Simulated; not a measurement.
# What PBEsol and r²SCAN cost for Mg3GaSb3

The system is a crystal of composition Mg3GaSb3. A relaxation of cell and atoms at the r²SCAN+rVV10 level (7 atoms, 6×6×6 k mesh) finished in 2.0 min, on 4 threads of an Arm Neoverse V1. Every run below took under five minutes.

Starting cell: 7 atoms, space group R3m, edges of 6.106 Å, angles of 110.2°, 24.32 Å³ per atom. Relaxation of cell and atoms, computed with an electronic-structure code. Settings: plane waves to 500 eV with PAW; a 6×6×6 k mesh; no spin polarisation. r²SCAN+rVV10 took 2.0 min on 4 threads of an Arm Neoverse V1. Result: relaxed volume 24.38 Å³/atom, no gap.

Starting cell: 7 atoms, space group R3m, edges of 5.772 Å, angles of 104.4°, 24.34 Å³ per atom. Relaxation of cell and atoms, computed with an electronic-structure code. Further output: fields on a grid. Settings: plane waves to 420 eV with PAW; a 4×4×4 k mesh; no spin polarisation. PBEsol took 68 s on 4 threads of an Arm Neoverse V1. Result: relaxed volume 24.32 Å³/atom, no gap.

The r²SCAN+rVV10 run was launched with `dft run input.yaml --threads 4 --pin off --max-ram 4608MiB --backend cpu --events-out ev --progress --plain --runs-dir out`.

Each time is the wall time of a single run on a host shared with other jobs, which makes it rough. The times of the program are those of a development build of December 2026. The results hold for the settings shown, and need not be converged.
